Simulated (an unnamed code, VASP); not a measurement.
# Timings for C18N: r²SCAN

The system is a slab of composition C18N. A relaxation of the atoms at the r²SCAN-D3(BJ) level (19 atoms, 2×2×1 k mesh) finished in 7.2 min in the unnamed code, on 4 threads of an Intel Xeon Platinum 8175M (Skylake).

Starting cell: 19 atoms, edges of 7.398, 7.398 and 13.000 Å, angles of 90°, 90° and 120°. Relaxation of the atoms, run with the unnamed code. Further output: fields on a grid. Settings: plane waves to 500 eV with PAW; a 2×2×1 k mesh; spin-polarised. r²SCAN-D3(BJ) took 7.2 min on 4 threads of an Intel Xeon Platinum 8175M (Skylake). Result: gap 0.51 eV, net moment 1.00 μB.

Another structure of this composition, at the start: 19 atoms, edges of 7.398, 7.398 and 12.000 Å, angles of 90°, 90° and 120°. Relaxation of the atoms, computed with VASP 6.6.1. Further output: populations. Settings: plane waves to 520 eV with PAW (C, N); a 2×2×1 k mesh; spin-polarised; PBE. Result: no gap, net moment 0.50 μB.

The r²SCAN-D3(BJ) run was launched with `dft run input.yaml --threads 4 --pin off --max-ram 10240MiB --backend cpu --events-out ev --progress --plain --runs-dir out`.

Each time is the wall time of a single run on a host shared with other jobs, which makes it rough. The times of the unnamed code are those of a development build of December 2026. Gaps lie between the cell's highest filled and lowest empty level on the k mesh. The 2×2×1 mesh is coarse, and a denser one would cost more. The results hold for the settings shown, and need not be converged.
